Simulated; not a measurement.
# HgPbSb2: results and run times by method

The system is a crystal of composition HgPbSb2. A relaxation of cell and atoms at the r²SCAN+rVV10 level (4 atoms, 6×6×6 k mesh) took 46 s, on 2 threads of an Arm Neoverse V2. Every run below took under a minute.

Starting cell: 4 atoms, space group R-3m, edges of 7.443 Å, angles of 33.6°, 28.07 Å³ per atom. Relaxation of cell and atoms, run with an electronic-structure code. Settings: plane waves to 500 eV with PAW; a 6×6×6 k mesh; no spin polarisation. r²SCAN+rVV10 took 46 s on 2 threads of an Arm Neoverse V2. Result: relaxed volume 28.43 Å³/atom, no gap.

Starting cell: 4 atoms, space group R-3m, edges of 7.966 Å, angles of 33.5°, 34.36 Å³ per atom. Relaxation of cell and atoms, run with an electronic-structure code. Settings: plane waves to 420 eV with PAW; a 6×6×6 k mesh; no spin polarisation. PBEsol took 28 s on 2 threads of an Arm Neoverse V2. Result: relaxed volume 28.07 Å³/atom, no gap.

The r²SCAN+rVV10 run was launched with `dft run input.yaml --threads 2 --pin off --max-ram 2211MiB --backend cpu --events-out ev --progress --plain --runs-dir out`.

Each time is the wall time of a single run on a shared host, where other jobs can slow it. The program was a development build of December 2026, and later builds may differ in speed. The results hold for the settings shown, and need not be converged.
